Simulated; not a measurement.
# HfS4 at 2 levels of theory: results, times and hardware

The system is a periodic cell of composition HfS4. A run at the r²SCAN level (10 atoms, 4×4×6 k mesh) finished in 49 s, on 1 thread of an Intel Xeon 6975P-C (Granite Rapids). Every run below took under five minutes.

Cell: 10 atoms, edges of 7.563, 7.563 and 6.722 Å, angles of 116.3°, 116.3° and 84.5°, 30.65 Å³ per atom. Single points with forces and stress, computed with an electronic-structure code. Settings: a 4×4×6 k mesh; no spin polarisation. Each run used 1 thread of an Intel Xeon 6975P-C (Granite Rapids).

| Method | Basis | Gap (eV) | Pressure (GPa) | Largest force (eV/Å) | Wall time | Notes |
| --- | --- | --- | --- | --- | --- | --- |
| PBE | PAW, 420 eV | 0.95 | 0.0 | 0.006 | 3.9 min | also bands on a path, DOS, Bader charges, populations and fields on a grid |
| r²SCAN | PAW, 500 eV | 1.26 | −1.0 | 0.273 | 49 s |  |

No ratio is drawn from the two times, since the runs differ in settings.

The r²SCAN run was launched with `dft run input.yaml --threads 1 --pin off --max-ram 2560MiB --backend cpu --events-out ev --progress --plain --runs-dir out`.

Times are wall-clock times, each measured once on a host shared with other jobs, which makes it rough. The program was a development build of December 2026, and later builds may differ in speed. Gaps are read on the k mesh, which can miss the band edges. The results hold for the settings shown, and need not be converged.
